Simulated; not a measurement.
# The cost of calculations on C2H2LiN

C2H2LiN has 6 atoms, and is taken here as neutral and with spin multiplicity 1. A run at the CCSD(T)/def2-TZVPP level (140 basis functions) needed 14 s, on 2 threads of an Arm Neoverse V2. Every run below took under a minute.

Neighbour distances: C–N 1.26 Å, Li–N 1.89 Å, Li–C 2.06 Å, C–H 1.09 Å. Single points, computed with an electronic-structure code. Settings: def2-TZVPP (140 functions). Each one ran with 2 threads of an Arm Neoverse V2.
- PBE-D4: 1.1 s; energy −139.46486 hartree
- r²SCAN-D4: 2.6 s; energy −139.56303 hartree
- B3LYP-D4: 1.6 s; energy −139.65817 hartree
- PBE0-D4: 1.4 s; energy −139.46190 hartree, HOMO–LUMO gap 4.28 eV
- ωB97M-V: 5.5 s; energy −139.57833 hartree
- CCSD(T) (3 frozen orbitals): 14 s; energy −139.34171 hartree, correlation energy −0.61032 hartree

On like hardware and at like settings, r²SCAN-D4 took about 2.3 times as long as PBE-D4, ωB97M-V about 5.0 times and CCSD(T) about 13 times.

The CCSD(T) run was launched with `dft run in.yaml --threads 2 --pin off --events-out ev --progress --plain --max-ram 4352MiB`.

Each time is the wall time of a single run on a host shared with other jobs, which makes it rough. The times of the program are those of a development build of December 2026. Unless noted, its times include a search for a lower state from other starts. The results hold for the settings shown, and need not be converged.
